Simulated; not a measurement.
Ca2NiN2 at 2 levels of theory: results, times and hardware

The system is a crystal of composition Ca2NiN2. A run at the HSE06-D3(BJ) level (5 atoms, 8×8×8 k mesh) finished in 6.6 min, on 4 threads of an Arm Neoverse V1.

Cell: 5 atoms, space group I4/mmm, edges of 6.572 Å, angles of 148.4°, 148.4° and 45.3°, 15.56 Å³ per atom. Single points with forces, stress, populations and fields on a grid, computed with an electronic-structure code. Settings: plane waves to 420 eV with PAW; an 8×8×8 k mesh; spin-polarised. Each run used 4 threads of an Arm Neoverse V1.

Method        Gap (eV)  Pressure (GPa)  Largest force (eV/Å)  Net moment (μB)  Wall time  Notes
PBE           none      −0.1            0.006                 1.94             7.3 s      started from an earlier run
HSE06-D3(BJ)  1.78      −5.1            0.482                 2.00             6.6 min    also DOS

No ratio is drawn from the two times, since the runs differ in settings. HSE06-D3(BJ) gives a gap of 1.78 eV where PBE gives none.

The HSE06-D3(BJ) run was launched with:
    dft run input.yaml --threads 4 --pin off --max-ram 8192MiB --backend cpu --events-out ev --progress --plain --runs-dir out

Each time is the wall time of a single run on a shared host, where other jobs can slow it. The times of the program are those of a development build of December 2026. With spin, its times can include a search for a lower state. Gaps are read on the k mesh, which can miss the band edges. Results belong to these settings; their convergence is not shown here.
